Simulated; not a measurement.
# Timings for Sn9O: PBE, PBE0 and more

Sn9O has 10 atoms, and is taken here as neutral and with spin multiplicity 3, which need not be its ground state. A run at the PBE0-D4/def2-SVP level (248 basis functions) finished in 22 s, on 4 threads of an AMD EPYC 9R45 (Zen 5). Every run below took under a minute.

Neighbour distances: Sn–Sn 2.92 to 3.35 Å, Sn–O 2.00 to 2.07 Å. Single points, run with an electronic-structure code. Settings: def2-SVP (248 functions); unrestricted; no search from other starts; core potential. Hardware for each run: 4 threads of an AMD EPYC 9R45 (Zen 5).

| Method | Energy (hartree) | Wall time | Notes |
| --- | --- | --- | --- |
| PBE-D4 | −2004.20185 | 7.0 s | started from an earlier run |
| r²SCAN-D4 | −2004.91758 | 16 s | started from an earlier run |
| PBE0-D4 | −2004.22875 | 22 s |  |

No ratio to PBE-D4 is drawn for r²SCAN-D4 or PBE0-D4, because of different settings or a start from an earlier run.

The PBE0-D4 run was launched with `dft run in.yaml --threads 4 --pin off --events-out ev --progress --plain --max-ram 6963MiB`.

Each time is the wall time of a single run on a host shared with other jobs, which makes it rough. The program was a development build of December 2026, and later builds may differ in speed. The results hold for the settings shown, and need not be converged.
